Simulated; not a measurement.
How long does PBE0 take for CH5O3Y?

CH5O3Y has 10 atoms, and is taken here with a charge of +1 and with spin multiplicity 2. A run at the PBE0/def2-TZVPD level (242 basis functions) finished in 58 s, on 2 threads of an Arm Neoverse V2. Every run below took under a minute.

Neighbour distances: Y–O 2.03 Å, C–O 1.38 Å, O–H 0.96 Å, C–H 1.11 Å. Single point, computed with an electronic-structure code. Settings: def2-TZVPD (242 functions); unrestricted; core potential. PBE0 took 58 s on 2 threads of an Arm Neoverse V2. Result: energy −304.76627 hartree.

Another geometry was used too. Neighbour distances: Y–O 2.03 Å, C–O 1.38 Å, O–H 0.95 Å, C–H 1.10 Å. Single point with forces, computed with an electronic-structure code. Settings: def2-SVP (112 functions); unrestricted; core potential. ωB97M-V took 28 s on 4 threads of an Arm Neoverse V1. Result: energy −304.56420 hartree.

The PBE0/def2-TZVPD run was launched with:
    dft run input.yaml --threads 2 --pin off --max-ram 5220MiB --events-out events.jsonl --progress --plain --runs-dir runs

Times are wall-clock times, each measured once on a host shared with other jobs, which makes it rough. The program was a development build of December 2026, and later builds may differ in speed. Unless noted, its times include a search for a lower state from other starts. The results hold for the settings shown, and need not be converged.
